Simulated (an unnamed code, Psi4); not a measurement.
# O2F: results and run times by method

O2F has 3 atoms, and is taken here as neutral and with spin multiplicity 4, which need not be its ground state. A run at the MP2/cc-pwCVTZ level (129 basis functions) finished in 5.1 s in Psi4, on 1 thread of an Intel Xeon Platinum 8375C (Ice Lake).

Neighbour distances at the start: O–O 1.21 Å. No bond of normal length joins F and O2, which come within 3.02 Å. Geometry optimisation, run with the unnamed code. Settings: def2-TZVP (93 functions); unrestricted; PBE0. Result: energy −249.91219 hartree, dipole 0.06 D.

Another geometry was used too. Neighbour distances: O–O 1.19 Å. No bond of normal length joins O2 and F, which come within 1.56 Å. Single point, computed with Psi4 1.11. Settings: cc-pwCVTZ (129 functions); unrestricted; sfX2C; density fitting; density fitting for correlation. MP2 (3 frozen orbitals) took 5.1 s on 1 thread of an Intel Xeon Platinum 8375C (Ice Lake). Result: energy −1288.64450 hartree, correlation energy −0.65578 hartree.

The MP2/cc-pwCVTZ run was launched with `python run.py`.

Times are wall-clock times, each measured once on a shared host, where other jobs can slow it. The unnamed code was a development build of December 2026. Results belong to these settings; their convergence is not shown here.
